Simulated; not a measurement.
# C9H14CuNO: results and run times by method

C9H14CuNO has 26 atoms, and is taken here as neutral and with spin multiplicity 3, which need not be its ground state. A run at the PBE0-D4/def2-TZVP level (470 basis functions) finished in 27 s, on one NVIDIA H100 GPU and 2 threads of an AMD EPYC 7R13 (Zen 3). Every run below took under a minute.

Neighbour distances include: Cu–O 1.79 Å, Cu–N 1.86 Å, C–O 1.41 Å, C–N 1.36 Å. Single points, computed with an electronic-structure code. Settings: def2-TZVP (470 functions); unrestricted; no search from other starts; density fitting. Each one ran with one NVIDIA H100 GPU and 2 threads of an AMD EPYC 7R13 (Zen 3).

| Method | Energy (hartree) | Wall time | Notes |
| --- | --- | --- | --- |
| PBE-D4 | −2121.17965 | 16 s | started from an earlier run |
| r²SCAN-D4 | −2121.73113 | 18 s | started from an earlier run |
| PBE0-D4 | −2121.20013 | 27 s |  |

No ratio to PBE-D4 is drawn for r²SCAN-D4 or PBE0-D4, because of different settings or a start from an earlier run.

The PBE0-D4 run was launched with `dft run in.yaml --threads 2 --pin off --events-out ev --progress --plain --max-ram 32768MiB --backend cuda --devices 0, --max-vram 18GiB`.

Each time is the wall time of a single run on a shared host, where other jobs can slow it. Other jobs may have used the GPU too. The program was a development build of December 2026, and later builds may differ in speed. The results hold for the settings shown, and need not be converged.
